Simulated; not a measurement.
# The cost of calculations on Mg3Sb2

The system is a crystal of composition Mg3Sb2. A relaxation of cell and atoms at the r²SCAN+rVV10 level (10 atoms, 4×4×6 k mesh) took 1.7 min, on 4 threads of an Intel Xeon Platinum 8259CL (Cascade Lake). Every run below took under five minutes.

Starting cell: 10 atoms, space group P4/mbm, edges of 8.158, 8.158 and 3.669 Å, angles of 90°, 24.42 Å³ per atom. Relaxation of cell and atoms, run with an electronic-structure code. Settings: plane waves to 500 eV with PAW; a 4×4×6 k mesh; no spin polarisation. r²SCAN+rVV10 took 1.7 min on 4 threads of an Intel Xeon Platinum 8259CL (Cascade Lake). Result: relaxed volume 24.50 Å³/atom, no gap.

Starting cell: 10 atoms, space group P4/mbm, edges of 7.923, 7.923 and 4.179 Å, angles of 90°, 26.24 Å³ per atom. Relaxation of cell and atoms, run with an electronic-structure code. Settings: plane waves to 420 eV with PAW; a 4×4×6 k mesh; no spin polarisation. PBEsol took 1.7 min on 4 threads of an Intel Xeon Platinum 8259CL (Cascade Lake). Result: relaxed volume 24.42 Å³/atom, no gap.

The r²SCAN+rVV10 run was launched with `dft run input.yaml --threads 4 --pin off --max-ram 4608MiB --backend cpu --events-out ev --progress --plain --runs-dir out`.

Times are wall-clock times, each measured once on a shared host, where other jobs can slow it. The times of the program are those of a development build of December 2026. The results hold for the settings shown, and need not be converged.
